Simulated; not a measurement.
# What PBE and CCSD(T) cost for CH6BN

CH6BN has 9 atoms, and is taken here as neutral and with spin multiplicity 1. A run at the CCSD(T)/def2-TZVPP level (177 basis functions) needed 26 s, on 2 threads of an Arm Neoverse V1. Every run below took under a minute.

Neighbour distances include: C–N 1.49 Å, B–C 1.44 Å, N–H 1.02 Å, C–H 1.08 Å. Single points, run with an electronic-structure code. Settings: def2-TZVPP (177 functions). Each run used 2 threads of an Arm Neoverse V1.
- PBE-D4: 1.5 s; energy −121.12874 hartree
- r²SCAN-D4: 3.0 s; energy −121.21869 hartree
- B3LYP-D4: 2.1 s; energy −121.31623 hartree
- PBE0-D4: 2.1 s; energy −121.14599 hartree, HOMO–LUMO gap 5.22 eV
- ωB97M-V: 6.5 s; energy −121.22735 hartree
- CCSD(T) (3 frozen orbitals): 26 s; energy −121.02760 hartree, correlation energy −0.56225 hartree

With matching settings and hardware, r²SCAN-D4 took about 2.0 times as long as PBE-D4, ωB97M-V about 4.3 times and CCSD(T) about 17 times.

The CCSD(T) run was launched with `dft run in.yaml --threads 2 --pin off --events-out ev --progress --plain --max-ram 4352MiB`.

Times are wall-clock times, each measured once on a host shared with other jobs, which makes it rough. The program was a development build of December 2026, and later builds may differ in speed. Unless noted, its times include a search for a lower state from other starts. Results belong to these settings; their convergence is not shown here.
